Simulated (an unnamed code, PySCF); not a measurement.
# C4H10AlClO: results and run times by method

C4H10AlClO (SMILES [Cl][AlH2-][O+]1CCCC1) has 17 atoms, and is taken here as neutral and with spin multiplicity 1. A run at the CCSD(T)/def2-SVP level (156 basis functions) took 35 s in the unnamed code, on 4 threads of an Arm Neoverse V1.

Neighbour distances include: Al–Cl 2.18 Å, Al–O 1.97 Å, C–O 1.45 Å, C–C 1.53 to 1.55 Å. Single points, run with the unnamed code. Each run used 4 threads of an Arm Neoverse V1.
- MP2 (def2-TZVPP, 379 functions; 15 frozen orbitals): 12 s; energy −934.96804 hartree, correlation energy −1.19979 hartree
- CCSD(T) (def2-SVP, 156 functions; 15 frozen orbitals): 35 s; energy −934.32538 hartree, correlation energy −1.05631 hartree

No ratio is drawn from the two times, since the runs differ in settings.

Another geometry was used too. Neighbour distances include: Al–Cl 2.04 Å, Al–O 1.89 Å, C–O 1.42 Å, C–C 1.53 to 1.54 Å. TDDFT calculation with polarisability, run with PySCF 2.14.0 (with in-house routines). Settings: def2-SVPD (234 functions); density fitting; PBE0 (6 singlets and 2 triplets). Result: lowest singlet excitation 6.39 eV, HOMO–LUMO gap 7.32 eV.

Another geometry was used too. Neighbour distances include: Al–Cl 2.05 Å, Al–O 1.90 Å, C–O 1.42 Å, C–C 1.53 to 1.54 Å. Single point, run with the unnamed code. Settings: def2-SVP (156 functions); no search from other starts. r²SCAN-D4 took 2.4 s on 4 threads of an Arm Neoverse V1. Result: energy −935.78558 hartree.

The CCSD(T)/def2-SVP run was launched with `dft run input.yaml --threads 4 --pin off --max-ram 7830MiB --events-out events.jsonl --progress --plain --runs-dir runs`.

Each time is the wall time of a single run on a shared host, where other jobs can slow it. The times of the unnamed code are those of a development build of December 2026. Unless noted, its times include a search for a lower state from other starts. Results belong to these settings; their convergence is not shown here.
